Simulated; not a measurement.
# B: results and run times by method

The system is a periodic cell of composition B. A run at the HSE06 level (1 atom, 1×1×1 k mesh) finished in 9.5 s, on 4 threads of an Arm Neoverse V1.

Cell: 1 atom, edges of 14.000, 14.400 and 14.800 Å, angles of 90°. Single points, run with an electronic-structure code. Settings: a 1×1×1 k mesh; spin-polarised; symmetry off. Each one ran with 4 threads of an Arm Neoverse V1.

| Method | Basis | Gap (eV) | Net moment (μB) | Wall time |
| --- | --- | --- | --- | --- |
| LDA | PAW (another set), 420 eV | 0.19 | 1.00 | 46 s |
| PBE | PAW (another set), 420 eV | 0.55 | 1.00 | 37 s |
| r²SCAN | PAW (another set), 500 eV | 1.37 | 1.00 | 16 min |
| HSE06 | PAW (another set), 420 eV | 2.12 | 1.00 | 9.5 s |
| PBE0 | PAW (another set), 420 eV | 2.91 | 1.00 | 9.2 s |

No ratio to PBE is drawn for r²SCAN, HSE06 or PBE0, because of different settings or searches for a lower state. From PBE to HSE06 the gap goes from 0.55 to 2.12 eV.

The HSE06 run was launched with `dft run input.yaml --threads 4 --pin off --max-ram 10240MiB --backend cpu --events-out ev --progress --plain --runs-dir out`.

Times are wall-clock times, each measured once on a host shared with other jobs, which makes it rough. The program was a development build of December 2026, and later builds may differ in speed. With spin, its times can include a search for a lower state. Gaps lie between the cell's highest filled and lowest empty level on the k mesh. The results hold for the settings shown, and need not be converged.
